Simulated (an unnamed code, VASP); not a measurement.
How long does HSE06 take for CdAl15N16?

The system is a supercell of composition CdAl15N16 with a charge of +1 per cell. A run at the HSE06 level (32 atoms, 1×1×1 shifted k mesh) needed 19 s in the unnamed code, on 8 threads of an Intel Xeon Gold 6455B (Sapphire Rapids), building on an earlier run.

Cell: 32 atoms, edges of 6.260, 6.260 and 10.035 Å, angles of 90°, 90° and 120°, 10.64 Å³ per atom. Single points with forces, run with the unnamed code. Settings: a 1×1×1 shifted k mesh; no spin polarisation. Each one ran with 8 threads of an Intel Xeon Gold 6455B (Sapphire Rapids).

Method  Basis                         Gap (eV)  Largest force (eV/Å)  Wall time  Notes
LDA     PAW (an earlier set), 420 eV  0.02      0.213                 1.6 s
PBE     PAW (an earlier set), 550 eV  0.02      0.027                 2.0 s
r²SCAN  PAW (an earlier set), 500 eV  0.02      0.097                 3.2 s
HSE06   PAW (an earlier set), 420 eV  0.54      0.525                 19 s       started from an earlier run; also populations and analysis of states

No ratio to PBE is drawn for r²SCAN or HSE06, since the runs differ in settings. The gap is 0.52 eV wider with HSE06 than with LDA. At one k point in this cell, the results of HSE06 may be off.

The cell is the same as above. Single points with forces and stress, run with VASP 6.6.1. Settings: plane waves to 520 eV with PAW (Al, Cd, N); a 1×1×1 shifted k mesh; no spin polarisation.

Method  Largest force (eV/Å)  Notes
PBE     0.486
r²SCAN  0.525
HSE06   0.541                 PRECFOCK = Fast; symmetry off

The HSE06 (unnamed code) run was launched with:
    dft run input.yaml --threads 8 --pin off --max-ram 18841MiB --backend cpu --events-out ev --progress --plain --runs-dir out

Each time is the wall time of a single run on a shared host, where other jobs can slow it. The unnamed code was a development build of December 2026, and later builds may differ in speed. Gaps lie between the cell's highest filled and lowest empty level on the k mesh. The 1×1×1 mesh is coarse, and a denser one would cost more. Results belong to these settings; their convergence is not shown here.
